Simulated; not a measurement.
MnH at 11 levels of theory: results, times and hardware

MnH has 2 atoms, and is taken here as neutral and with spin multiplicity 1. A run at the CCSDT(Q)/def2-TZVPP level (78 basis functions) needed 2.8 min, on 1 thread of an AMD EPYC 7B13 (Zen 3). Every run below took under five minutes.

Neighbour distances: Mn–H 1.57 Å. Single points, computed with an electronic-structure code. Settings: def2-TZVPP (78 functions). Each run used 1 thread of an AMD EPYC 7B13 (Zen 3).

Method    Energy (hartree)  Correlation energy (hartree)  Wall time  Notes
BLYP      −1151.53074       –                             29 s       unrestricted
PBE       −1151.23215       –                             27 s       unrestricted
r²SCAN    −1151.45224       –                             47 s       unrestricted
HF        −1150.23591       –                             17 s       unrestricted
B3LYP     −1151.50191       –                             16 s       unrestricted
PBE0      −1151.24169       –                             15 s       unrestricted
ωB97M-V   −1151.37999       –                             53 s       unrestricted
B2PLYP    −1151.17568       –                             27 s       9 frozen orbitals; unrestricted
RPA@PBE   −1150.54610       −0.38442                      31 s       9 frozen orbitals; unrestricted
CCSD(T)   −1150.36737       −0.25070                      26 s       9 frozen orbitals
CCSDT(Q)  −1150.37212       −0.25545                      2.8 min    9 frozen orbitals

At the same numerical settings on the same kind of machine, CCSDT(Q) took about 6.6 times as long as CCSD(T). ⟨S²⟩ of the unrestricted determinant reaches 2.96, against 0.00 for a pure spin state. CCSDT(Q) lies 4.75 millihartree below CCSD(T). The T1 diagnostic reaches 0.068, so coupled cluster is less dependable here than usual.

The CCSDT(Q) run was launched with:
    dft run in.yaml --threads 1 --pin off --events-out ev --progress --plain --max-ram 2393MiB

Times are wall-clock times, each measured once on a shared host, where other jobs can slow it. The program was a development build of December 2026, and later builds may differ in speed. Unless noted, its times include a search for a lower state from other starts. Results belong to these settings; their convergence is not shown here.
